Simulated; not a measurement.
# Timings for Pd2S: PBE, PBE0 and more

Pd2S has 3 atoms, and is taken here as neutral and with spin multiplicity 3, which need not be its ground state. A run at the PBE0-D4/def2-TZVP level (117 basis functions) needed 3.6 s, on 4 threads of an Arm Neoverse V1. Every run below took under ten seconds.

Neighbour distances: Pd–Pd 2.69 Å, Pd–S 2.13 to 2.14 Å. Single points, computed with an electronic-structure code. Settings: def2-TZVP (117 functions); unrestricted; no search from other starts; core potential. Each run used 4 threads of an Arm Neoverse V1.
- PBE-D4 (started from an earlier run): 2.0 s; energy −653.94542 hartree
- r²SCAN-D4 (started from an earlier run): 6.0 s; energy −654.12266 hartree
- PBE0-D4: 3.6 s; energy −653.89117 hartree

No ratio to PBE-D4 is drawn for r²SCAN-D4 or PBE0-D4, because of different settings or a start from an earlier run.

The PBE0-D4 run was launched with `dft run in.yaml --threads 4 --pin off --events-out ev --progress --plain --max-ram 3916MiB`.

Times are wall-clock times, each measured once on a shared host, where other jobs can slow it. The times of the program are those of a development build of December 2026. Results belong to these settings; their convergence is not shown here.
